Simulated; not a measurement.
# Timings for C3H5FN2: PBE, CCSD(T) and more

C3H5FN2 (SMILES C=C1NC(F)N1) has 11 atoms, and is taken here as neutral and with spin multiplicity 1. A run at the CCSD(T)/def2-TZVPP level (256 basis functions) finished in 3.0 min, on 4 threads of an Arm Neoverse V2. Every run below took under five minutes.

Neighbour distances include: C–F 1.36 Å, C–N 1.41 to 1.44 Å, C–C 1.32 Å, N–H 1.01 Å. Single points, computed with an electronic-structure code. Each run used 4 threads of an Arm Neoverse V2.

| Method | Basis | Energy (hartree) | Correlation energy (hartree) | HOMO–LUMO gap (eV) | Dipole (D) | Wall time | Notes |
| --- | --- | --- | --- | --- | --- | --- | --- |
| PBE-D4 | def2-TZVPP (256 functions) | −326.39582 | – | 4.97 | 2.89 | 2.0 s | also forces |
| r²SCAN-D4 | def2-TZVPP (256 functions) | −326.58904 | – | 5.62 | 2.98 | 4.0 s | also forces |
| PBE0-D4 | def2-TZVPP (256 functions) | −326.40722 | – | 7.03 | – | 2.2 s |  |
| ωB97M-V | def2-TZVPP (256 functions) | −326.64907 | – | 10.76 | 3.08 | 8.5 s | also forces |
| ωB97X-V | def2-TZVPP (256 functions) | −326.65693 | – | 11.30 | – | 6.0 s |  |
| B2PLYP | def2-TZVPP (256 functions) | −326.51310 | – | – | – | 4.6 s | 6 frozen orbitals |
| MP2 | def2-QZVPP (492 functions) | −326.16252 | −1.21733 | – | – | 20 s | 6 frozen orbitals |
| CCSD(T) | def2-TZVPP (256 functions) | −326.13758 | −1.20671 | – | – | 3.0 min | 6 frozen orbitals |

With matching settings and hardware, r²SCAN-D4/def2-TZVPP took about 2.0 times as long as PBE-D4/def2-TZVPP, and ωB97M-V/def2-TZVPP about 4.2 times. No ratio to PBE-D4/def2-TZVPP is drawn for the other higher levels, since the runs differ in settings.

The CCSD(T)/def2-TZVPP run was launched with `dft run in.yaml --threads 4 --pin off --events-out ev --progress --plain --max-ram 10444MiB`.

Times are wall-clock times, each measured once on a host shared with other jobs, which makes it rough. The program was a development build of December 2026, and later builds may differ in speed. Unless noted, its times include a search for a lower state from other starts. Results belong to these settings; their convergence is not shown here.
